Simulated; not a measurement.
# Timings for MgCu: LDA and r²SCAN

The system is a crystal of composition MgCu. A relaxation of cell and atoms at the r²SCAN level (2 atoms, 18×18×18 k mesh) finished in 24 s, on 1 thread of an Intel Xeon Platinum 8488C (Sapphire Rapids).

Starting cell: 2 atoms, space group Fm-3m, edges of 3.694 Å, angles of 60°, 17.82 Å³ per atom. Relaxation of cell and atoms, computed with an electronic-structure code. Settings: plane waves to 500 eV with PAW; an 18×18×18 k mesh; no spin polarisation. r²SCAN took 24 s on 1 thread of an Intel Xeon Platinum 8488C (Sapphire Rapids). Result: relaxed volume 17.85 Å³/atom, no gap.

Starting cell: 2 atoms, space group Fm-3m, edges of 3.580 Å, angles of 60°, 16.22 Å³ per atom. Relaxation of cell and atoms, run with an electronic-structure code. Settings: plane waves to 420 eV with PAW; a 14×14×14 k mesh; no spin polarisation. LDA took 16 s on 1 thread of an Arm Neoverse V1. Result: relaxed volume 16.96 Å³/atom, no gap.

The r²SCAN run was launched with `dft run input.yaml --threads 1 --pin off --max-ram 3072MiB --backend cpu --events-out ev --progress --plain --runs-dir out`.

Each time is the wall time of a single run on a shared host, where other jobs can slow it. The times of the program are those of a development build of December 2026. The results hold for the settings shown, and need not be converged.
